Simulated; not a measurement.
# LiSiNH2 at 6 levels of theory: results, times and hardware

LiSiNH2 has 5 atoms, and is taken here as neutral and with spin multiplicity 1. A run at the CCSD(T)/def2-TZVPP level (120 basis functions) finished in 1.8 s, on 2 threads of an AMD EPYC 9R45 (Zen 5). Every run below took under ten seconds.

Neighbour distances: Si–N 1.58 Å, Li–N 1.72 Å, Si–H 1.50 Å. Single points, computed with an electronic-structure code. Settings: def2-TZVPP (120 functions). Each run used 2 threads of an AMD EPYC 9R45 (Zen 5).

| Method | Energy (hartree) | Correlation energy (hartree) | HOMO–LUMO gap (eV) | Wall time | Notes |
| --- | --- | --- | --- | --- | --- |
| PBE-D4 | −352.73882 | – | – | 0.40 s |  |
| r²SCAN-D4 | −352.91142 | – | – | 0.70 s |  |
| B3LYP-D4 | −353.01243 | – | – | 0.50 s |  |
| PBE0-D4 | −352.76521 | – | 4.33 | 0.50 s |  |
| ωB97M-V | −352.92473 | – | – | 1.4 s |  |
| CCSD(T) | −352.40492 | −0.41026 | – | 1.8 s | 6 frozen orbitals |

With matching settings and hardware, CCSD(T) took about 1.3 times as long as ωB97M-V.

The CCSD(T) run was launched with `dft run in.yaml --threads 2 --pin off --events-out ev --progress --plain --max-ram 4352MiB`.

Each time is the wall time of a single run on a host shared with other jobs, which makes it rough. The program was a development build of December 2026, and later builds may differ in speed. Unless noted, its times include a search for a lower state from other starts. The results hold for the settings shown, and need not be converged.
